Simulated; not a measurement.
# Timings for C5H14N: r²SCAN, CCSD(T) and more

C5H14N (SMILES CCC[NH+](C)C) has 20 atoms, and is taken here with a charge of +1 and with spin multiplicity 1. A run at the CCSD(T)/def2-SVP level (154 basis functions) finished in 35 s, on 4 threads of an Arm Neoverse V2. Every run below took under a minute.

Neighbour distances: C–N 1.50 to 1.52 Å, C–C 1.52 to 1.53 Å, N–H 1.03 Å, C–H 1.10 to 1.11 Å. Single points, computed with an electronic-structure code. Each one ran with 4 threads of an Arm Neoverse V2.

| Method | Basis | Energy (hartree) | Correlation energy (hartree) | Wall time | Notes |
| --- | --- | --- | --- | --- | --- |
| MP2 | def2-TZVPP (382 functions) | −252.91479 | −1.09217 | 12 s | 6 frozen orbitals |
| CCSD(T) | def2-SVP (154 functions) | −252.55568 | −1.00843 | 35 s | 6 frozen orbitals |

No cost ratio is given, since the runs differ in settings.

Another geometry was used too. Neighbour distances: C–N 1.47 to 1.49 Å, C–C 1.53 Å, N–H 1.03 Å, C–H 1.09 Å. Single point, run with an electronic-structure code. Settings: def2-SVP (154 functions); no search from other starts. r²SCAN-D4 took 1.9 s on 4 threads of an Arm Neoverse V2. Result: energy −253.12780 hartree.

The CCSD(T)/def2-SVP run was launched with `dft run input.yaml --threads 4 --pin off --max-ram 7830MiB --events-out events.jsonl --progress --plain --runs-dir runs`.

Each time is the wall time of a single run on a host shared with other jobs, which makes it rough. The program was a development build of December 2026, and later builds may differ in speed. Unless noted, its times include a search for a lower state from other starts. The results hold for the settings shown, and need not be converged.
